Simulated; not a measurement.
# C4H6F8O3Ru at 3 levels of theory: results, times and hardware

C4H6F8O3Ru has 22 atoms, and is taken here as neutral and with spin multiplicity 1. A run at the PBE0-D4/def2-TZVP level (541 basis functions) needed 9.6 s, on 8 threads of an Intel Xeon 6975P-C (Granite Rapids). Every run below took under ten seconds.

Neighbour distances include: Ru–F 2.30 Å, Ru–O 2.24 to 2.31 Å, Ru–C 1.99 to 2.54 Å, C–F 1.34 to 1.43 Å. Single points, computed with an electronic-structure code. Hardware for each run: 8 threads of an Intel Xeon 6975P-C (Granite Rapids).

| Method | Basis | Energy (hartree) | HOMO–LUMO gap (eV) | Wall time | Notes |
| --- | --- | --- | --- | --- | --- |
| r²SCAN-D4 | def2-SVP (271 functions) | −1273.96909 | 2.41 | 2.2 s | no search from other starts; core potential |
| HF | STO-3G (108 functions) | −5556.63400 | – | 2.5 s |  |

No cost ratio is given, since the runs differ in settings.

Another geometry was used too. Neighbour distances include: Ru–F 2.40 Å, Ru–O 2.12 to 2.32 Å, Ru–C 1.95 to 2.56 Å, C–F 1.35 to 1.45 Å. Single point, run with an electronic-structure code. Settings: def2-TZVP (541 functions); core potential. PBE0-D4 took 9.6 s on 8 threads of an Intel Xeon 6975P-C (Granite Rapids). Result: energy −1274.72004 hartree.

The PBE0-D4/def2-TZVP run was launched with `dft run input.yaml --threads 8 --pin off --max-ram 27840MiB --events-out events.jsonl --progress --plain --runs-dir runs`.

Times are wall-clock times, each measured once on a shared host, where other jobs can slow it. The times of the program are those of a development build of December 2026. Unless noted, its times include a search for a lower state from other starts. The results hold for the settings shown, and need not be converged.
